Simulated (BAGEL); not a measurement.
C2H2FOS at 3 levels of theory: results, times and hardware

C2H2FOS (SMILES [O+]#CSCF) has 7 atoms, and is taken here with a charge of +1 and with spin multiplicity 1. A run at the B3LYP/6-31G* level (78 basis functions) took 6.9 s in BAGEL, on 1 thread of an Arm Neoverse V1. Every run below took under ten seconds.

Neighbour distances: C–S 1.60 to 1.94 Å, C–F 1.31 Å, C–O 1.13 Å, C–H 1.09 Å. Single points, computed with BAGEL 1.2.2. Settings: 6-31G* (78 functions); density fitting with qzvpp-jkfit. Hardware for each run: 1 thread of an Arm Neoverse V1.

Method  Energy (hartree)  HOMO–LUMO gap (eV)  Wall time
HF      −648.37560        13.29               1.4 s
B3LYP   −650.31170        5.74                6.9 s
PBE0    −649.89492        6.20                7.5 s

No ratio to HF is drawn for B3LYP or PBE0, because of a very short run.

The B3LYP run was launched with:
    BAGEL_NUM_THREADS=1 BAGEL input.json > input.out

Each time is the wall time of a single run on a shared host, where other jobs can slow it. The results hold for the settings shown, and need not be converged.
